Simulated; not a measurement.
# BSiSbH4 at 3 levels of theory: results, times and hardware

BSiSbH4 (SMILES [BH2][Sb]=[SiH2]) has 7 atoms, and is taken here as neutral and with spin multiplicity 1. A run at the CCSD(T)/def2-TZVP level (142 basis functions) took 35 s, on 1 thread of an Arm Neoverse V2. Every run below took under a minute.

Neighbour distances: Si–Sb 2.39 Å, B–Sb 2.21 Å, Si–H 1.49 to 1.50 Å, B–H 1.21 Å. Single points, computed with an electronic-structure code. Settings: core potential. Hardware for each run: 1 thread of an Arm Neoverse V2.
- PBE0 (def2-TZVPD, 172 functions; also forces): 7.5 s; energy −556.80855 hartree, HOMO–LUMO gap 3.68 eV, dipole 1.19 D
- CCSD(T) (def2-TZVP, 142 functions; 10 frozen orbitals): 35 s; energy −555.77571 hartree, correlation energy −0.60645 hartree

No ratio is drawn from the two times, since the runs differ in settings.

Another geometry was used too. Neighbour distances: Si–Sb 2.40 Å, B–Sb 2.12 Å, Si–H 1.46 to 1.47 Å, B–H 1.17 Å. Single point, computed with an electronic-structure code. Settings: def2-SVP (78 functions); no search from other starts; core potential. r²SCAN-D4 took 1.9 s on 1 thread of an Arm Neoverse V2. Result: energy −556.86776 hartree.

The CCSD(T)/def2-TZVP run was launched with `dft run input.yaml --threads 1 --pin off --max-ram 2610MiB --events-out events.jsonl --progress --plain --runs-dir runs`.

Each time is the wall time of a single run on a shared host, where other jobs can slow it. The program was a development build of December 2026, and later builds may differ in speed. Unless noted, its times include a search for a lower state from other starts. Results belong to these settings; their convergence is not shown here.
